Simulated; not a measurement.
# CH6GeS2: results and run times by method

CH6GeS2 (SMILES CS[S][GeH3]) has 10 atoms, and is taken here as neutral and with spin multiplicity 1. A run at the CCSD(T)/def2-TZVPP level (247 basis functions) needed 2.6 min, on 4 threads of an Arm Neoverse V1.

Neighbour distances include: Ge–S 2.23 Å, S–S 2.05 Å, C–S 1.80 Å, Ge–H 1.53 to 1.54 Å. Single points, run with an electronic-structure code. Each one ran with 4 threads of an Arm Neoverse V1.

| Method | Basis | Energy (hartree) | Correlation energy (hartree) | HOMO–LUMO gap (eV) | Dipole (D) | Wall time | Notes |
| --- | --- | --- | --- | --- | --- | --- | --- |
| LDA | def2-TZVPP (247 functions) | −2908.85814 | – | 3.78 | – | 1.4 s |  |
| revPBE-D4 | def2-TZVPP (247 functions) | −2914.87170 | – | 3.92 | – | 2.1 s |  |
| B97M-V | def2-TZVPP (247 functions) | −2914.57600 | – | 4.49 | – | 9.5 s |  |
| r²SCAN-D4 | def2-TZVPP (247 functions) | −2915.07592 | – | 4.31 | 1.82 | 5.5 s | also forces |
| HSE06-D4 | def2-TZVPP (247 functions) | −2914.56297 | – | 5.24 | – | 3.9 s |  |
| PBE0-D4 | def2-TZVPP (247 functions) | −2914.58042 | – | 6.02 | – | 3.6 s |  |
| r²SCAN0-D4 | def2-TZVPP (247 functions) | −2915.04504 | – | 6.27 | – | 6.0 s |  |
| PBE-QIDH | def2-TZVPP (247 functions) | −2914.06797 | – | – | – | 6.0 s | 20 frozen orbitals |
| MP2 | def2-QZVPP (466 functions) | −2913.01307 | −1.09982 | – | – | 23 s | 20 frozen orbitals |
| RPA@PBE | def2-TZVPP (247 functions) | −2913.10763 | −1.33054 | – | – | 4.8 s | 20 frozen orbitals |
| CCSD(T) | def2-TZVPP (247 functions) | −2912.72659 | −0.88019 | – | – | 2.6 min | 20 frozen orbitals |

With matching settings and hardware, PBE-QIDH/def2-TZVPP took about 4.5 times as long as LDA/def2-TZVPP, RPA@PBE/def2-TZVPP about 3.5 times and CCSD(T)/def2-TZVPP about 110 times. No ratio to LDA/def2-TZVPP is drawn for r²SCAN-D4/def2-TZVPP or MP2/def2-QZVPP, since the runs differ in settings.

The CCSD(T)/def2-TZVPP run was launched with `dft run in.yaml --threads 4 --pin off --events-out ev --progress --plain --max-ram 10444MiB`.

Each time is the wall time of a single run on a host shared with other jobs, which makes it rough. The program was a development build of December 2026, and later builds may differ in speed. Unless noted, its times include a search for a lower state from other starts. The results hold for the settings shown, and need not be converged.
